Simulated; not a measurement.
The cost of calculations on C3H9BClN

C3H9BClN (SMILES CCN(C)BCl) has 15 atoms, and is taken here as neutral and with spin multiplicity 1. A run at the CCSD(T)/def2-TZVPP level (323 basis functions) needed 23 s, on one NVIDIA H100 GPU and 2 threads of an AMD EPYC 7R13 (Zen 3).

Neighbour distances include: B–Cl 1.77 Å, C–N 1.45 Å, C–C 1.52 Å, B–N 1.38 Å. Single points, computed with an electronic-structure code. Hardware for each run: one NVIDIA H100 GPU and 2 threads of an AMD EPYC 7R13 (Zen 3).

Method     Basis                       Energy (hartree)  Correlation energy (hartree)  HOMO–LUMO gap (eV)  Dipole (D)  Wall time  Notes
PBE-D4     def2-TZVPP (323 functions)  −659.24641        –                             5.42                2.83        20 s       also forces
r²SCAN-D4  def2-TZVPP (323 functions)  −659.55317        –                             5.96                2.86        16 s       also forces
B3LYP-D4   def2-TZVPP (323 functions)  −659.75265        –                             7.16                2.81        20 s       also forces
PBE0-D4    def2-TZVPP (323 functions)  −659.31627        –                             7.60                –           20 s
ωB97X-V    def2-TZVPP (323 functions)  −659.58340        –                             12.05               –           21 s
B2PLYP     def2-TZVPP (323 functions)  −659.39021        –                             –                   –           18 s       10 frozen orbitals
MP2        def2-QZVPP (625 functions)  −658.76835        −1.10371                      –                   –           19 s       10 frozen orbitals
CCSD(T)    def2-TZVPP (323 functions)  −658.77957        −1.13704                      –                   –           23 s       10 frozen orbitals

No ratio to PBE-D4/def2-TZVPP is drawn for the higher levels, because of different settings or a GPU on a shared host. A busy host probably lengthened these runs.

The CCSD(T)/def2-TZVPP run was launched with:
    dft run in.yaml --threads 2 --pin off --events-out ev --progress --plain --max-ram 32768MiB --backend cuda --devices 0, --max-vram 18GiB

Times are wall-clock times, each measured once on a shared host, where other jobs can slow it. Other jobs may have used the GPU too. The times of the program are those of a development build of December 2026. Unless noted, its times include a search for a lower state from other starts. Results belong to these settings; their convergence is not shown here.
